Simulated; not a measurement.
The cost of calculations on C4BO8

C4BO8 (SMILES O=C1O[B-]2(OC1=O)OC(=O)C(=O)O2) has 13 atoms, and is taken here with a charge of −1 and with spin multiplicity 3, which need not be its ground state. A run at the PBE0-D4/def2-SVP level (182 basis functions) needed 9.0 s, on 4 threads of an Arm Neoverse V2. Every run below took under ten seconds.

Neighbour distances: C–O 1.20 to 1.33 Å, B–O 1.47 Å, C–C 1.55 Å. Single points, run with an electronic-structure code. Settings: def2-SVP (182 functions); unrestricted; no search from other starts. Each run used 4 threads of an Arm Neoverse V2.

Method   Energy (hartree)  Wall time  Notes
PBE-D4   −777.90576        6.0 s      started from an earlier run
PBE0-D4  −777.86518        9.0 s

No cost ratio is given, since the runs differ in settings. The highest filled level lies above zero in at least one run, where the extra charge is then held only by the finite basis.

The PBE0-D4 run was launched with:
    dft run in.yaml --threads 4 --pin off --events-out ev --progress --plain --max-ram 6963MiB

Each time is the wall time of a single run on a shared host, where other jobs can slow it. The program was a development build of December 2026, and later builds may differ in speed. The results hold for the settings shown, and need not be converged.
